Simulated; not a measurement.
# C2H10NSi at 2 levels of theory: results, times and hardware

C2H10NSi (SMILES C[NH2+]C[SiH3]) has 14 atoms, and is taken here with a charge of +1 and with spin multiplicity 1. A run at the r²SCAN-D4/def2-SVP level (110 basis functions) needed 1.9 s, on 2 threads of an Arm Neoverse V2. Every run below took under ten seconds.

Neighbour distances include: Si–C 1.96 Å, C–N 1.48 to 1.49 Å, Si–H 1.45 to 1.47 Å, N–H 1.03 Å. Single points, computed with an electronic-structure code. Each one ran with 2 threads of an Arm Neoverse V2.

| Method | Basis | Energy (hartree) | Wall time | Notes |
| --- | --- | --- | --- | --- |
| r²SCAN-D4 | def2-SVP (110 functions) | −425.90919 | 1.9 s | no search from other starts |
| HF | STO-3G (34 functions) | −419.83120 | 0.14 s |  |

No cost ratio is given, since the runs differ in settings.

The r²SCAN-D4/def2-SVP run was launched with `dft run input.yaml --threads 2 --pin off --max-ram 4350MiB --events-out events.jsonl --progress --plain --runs-dir runs`.

Times are wall-clock times, each measured once on a shared host, where other jobs can slow it. The times of the program are those of a development build of December 2026. Unless noted, its times include a search for a lower state from other starts. Results belong to these settings; their convergence is not shown here.
